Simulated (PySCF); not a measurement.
# C5H10O3Si: results and run times by method

C5H10O3Si (SMILES CC#C[Si](O)(O)OCC) has 19 atoms, and is taken here as neutral and with spin multiplicity 1. An NMR calculation at the PBE0/pcSseg-1 level (210 basis functions) finished in 34 s in PySCF, on 1 thread of an Arm Neoverse V1.

Neighbour distances include: Si–O 1.64 to 1.65 Å, Si–C 1.83 Å, C–O 1.41 Å, C–C 1.22 to 1.51 Å. NMR calculations, computed with PySCF 2.14.0 (with in-house routines). Settings: pcSseg-1 (210 functions); density fitting. Each run used 1 thread of an Arm Neoverse V1.

| Method | Mean C shielding (ppm) | Mean H shielding (ppm) | HOMO–LUMO gap (eV) | Wall time | Notes |
| --- | --- | --- | --- | --- | --- |
| KT3 | 131.4 | 29.29 | 5.82 | 52 s |  |
| PBE0 | 129.5 | 28.98 | 8.10 | 34 s | continuum solvent, dichloromethane |

No ratio is drawn from the two times, since the runs differ in settings.

Each time is the wall time of a single run on a host shared with other jobs, which makes it rough. The results hold for the settings shown, and need not be converged.
